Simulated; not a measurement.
# Timings for C2H6BClMg: HF and r²SCAN

C2H6BClMg has 11 atoms, and is taken here as neutral and with spin multiplicity 1. A run at the r²SCAN-D4/def2-SVP level (108 basis functions) finished in 2.6 s, on 2 threads of an Arm Neoverse V1. Every run below took under ten seconds.

Neighbour distances include: Mg–Cl 2.72 Å, B–Cl 1.83 Å, Mg–B 2.07 Å, C–C 1.53 Å. Single points, computed with an electronic-structure code. Hardware for each run: 2 threads of an Arm Neoverse V1.
- r²SCAN-D4 (def2-SVP, 108 functions; no search from other starts): 2.6 s; energy −764.53379 hartree
- HF (STO-3G, 39 functions): 0.18 s; energy −754.37773 hartree

No cost ratio is given, since the runs differ in settings.

The r²SCAN-D4/def2-SVP run was launched with `dft run input.yaml --threads 2 --pin off --max-ram 4350MiB --events-out events.jsonl --progress --plain --runs-dir runs`.

Each time is the wall time of a single run on a shared host, where other jobs can slow it. The times of the program are those of a development build of December 2026. Unless noted, its times include a search for a lower state from other starts. The results hold for the settings shown, and need not be converged.
